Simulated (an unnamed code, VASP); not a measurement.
# Ca2Pt3Al9 at 2 levels of theory: results, times and hardware

The system is a periodic cell of composition Ca2Pt3Al9. A run at the r²SCAN level (28 atoms, 5×5×4 k mesh) needed 7.1 min in VASP, on one NVIDIA H100 GPU and 4 MPI ranks on an AMD EPYC 7R13 (Zen 3).

Cell: 28 atoms, space group Cmcm, edges of 7.579, 7.579 and 9.479 Å, angles of 90°, 90° and 60.3°, 16.90 Å³ per atom. Single point with forces, stress and field gradients, computed with VASP 6.6.1. Settings: plane waves to 440 eV with PAW (Al, Ca_sv, Pt); a 5×5×4 k mesh; no spin polarisation. r²SCAN took 7.1 min on one NVIDIA H100 GPU and 4 MPI ranks on an AMD EPYC 7R13 (Zen 3). Result: no gap, pressure 0.0 GPa, largest force 0.146 eV/Å.

The time of r²SCAN includes a first step with PBE, which took 3.0 min.

Starting cell: 28 atoms, space group Cmcm, edges of 7.579, 7.579 and 9.479 Å, angles of 90°, 90° and 60.3°, 16.90 Å³ per atom. Relaxation of the atoms, computed with the unnamed code. Further output: populations and field gradients. Settings: plane waves to 420 eV with PAW; a 5×5×4 k mesh; no spin polarisation; PBE. Result: no gap.

Each step of the r²SCAN run was launched with `mpirun -np 4 vasp_std > vasp.out`.

Times are wall-clock times, each measured once on a host shared with other jobs, which makes it rough. Other jobs may have used the GPU too. The unnamed code was a development build of December 2026. Results belong to these settings; their convergence is not shown here.
